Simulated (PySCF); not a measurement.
# Timings for C7H12N: LDA, PBE0 and more

C7H12N (SMILES C[N+]#CCC1CCC1) has 20 atoms, and is taken here with a charge of +1 and with spin multiplicity 1. A TDDFT calculation at the PBE0/def2-SVPD level (256 basis functions) needed 47 s in PySCF, on 1 thread of an Arm Neoverse V2. Every run below took under a minute.

Neighbour distances: C–N 1.15 to 1.38 Å, C–C 1.40 to 1.55 Å, C–H 1.09 to 1.10 Å. TDDFT calculations with polarisability, computed with PySCF 2.14.0 (with in-house routines). Settings: def2-SVPD (256 functions); density fitting. Each one ran with 1 thread of an Arm Neoverse V2.

| Method | Lowest singlet excitation (eV) | HOMO–LUMO gap (eV) | Wall time | Notes |
| --- | --- | --- | --- | --- |
| LDA | 4.32 | 4.29 | 34 s | 1 singlet and 2 triplets; Tamm–Dancoff |
| KT2 | 4.62 | 4.60 | 49 s | 1 singlet and 2 triplets |
| PBE0 | 5.80 | 6.84 | 47 s | 6 singlets and 2 triplets |

No ratio to LDA is drawn for PBE0, since the runs differ in settings.

Times are wall-clock times, each measured once on a shared host, where other jobs can slow it. The results hold for the settings shown, and need not be converged.
